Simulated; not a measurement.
# LiZn47O48 at 3 levels of theory: results, times and hardware

The system is a supercell of composition LiZn47O48 with a charge of −1 per cell. A run at the HSE06 level (96 atoms, 1×1×1 k mesh) finished in 22 s, on one NVIDIA H100 GPU and 4 threads of an AMD EPYC 7R13 (Zen 3), building on an earlier run. Every run below took under a minute.

Cell: 96 atoms, edges of 11.362, 11.362 and 10.588 Å, angles of 90°, 90° and 120°, 12.33 Å³ per atom. Single points with forces, computed with an electronic-structure code. Settings: a 1×1×1 k mesh; no spin polarisation. Each one ran with one NVIDIA H100 GPU and 4 threads of an AMD EPYC 7R13 (Zen 3).

| Method | Basis | Gap (eV) | Largest force (eV/Å) | Wall time | Notes |
| --- | --- | --- | --- | --- | --- |
| PBE | PAW (an earlier set), 420 eV | 0.78 | 0.014 | 3.7 s | started from an earlier run |
| r²SCAN | PAW (an earlier set), 500 eV | 1.21 | 0.241 | 5.3 s |  |
| HSE06 | PAW (an earlier set), 420 eV | 2.48 | 0.254 | 22 s | started from an earlier run; also populations and analysis of states |

No ratio to PBE is drawn for r²SCAN or HSE06, since the runs differ in settings. From PBE to HSE06 the gap goes from 0.78 to 2.48 eV.

Times are wall-clock times, each measured once on a shared host, where other jobs can slow it. Other jobs may have used the GPU too. The times of the program are those of a development build of December 2026. Gaps lie between the cell's highest filled and lowest empty level on the k mesh. The results hold for the settings shown, and need not be converged.
